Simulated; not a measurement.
# How long does PBE0 take for Be4H16O4?

Be4H16O4 has 24 atoms, and is taken here as neutral and with spin multiplicity 3, which need not be its ground state. A run at the PBE0-D4/def2-TZVP level (296 basis functions) took 45 s, on 4 threads of an Arm Neoverse V2.

Neighbour distances: Be–O 1.60 Å, O–H 1.02 Å, Be–H 1.39 Å. No bond of normal length joins BeH4O, BeH4O, BeH4O and BeH4O, which come within 1.40 Å. Single points, run with an electronic-structure code. Settings: def2-TZVP (296 functions); unrestricted; no search from other starts. Hardware for each run: 4 threads of an Arm Neoverse V2.

| Method | Energy (hartree) | Wall time | Notes |
| --- | --- | --- | --- |
| PBE-D4 | −369.07424 | 11 s | started from an earlier run |
| PBE0-D4 | −369.06946 | 45 s |  |

No ratio is drawn from the two times, since the runs differ in settings.

The PBE0-D4 run was launched with `dft run in.yaml --threads 4 --pin off --events-out ev --progress --plain --max-ram 4787MiB`.

Times are wall-clock times, each measured once on a host shared with other jobs, which makes it rough. The program was a development build of December 2026, and later builds may differ in speed. Results belong to these settings; their convergence is not shown here.
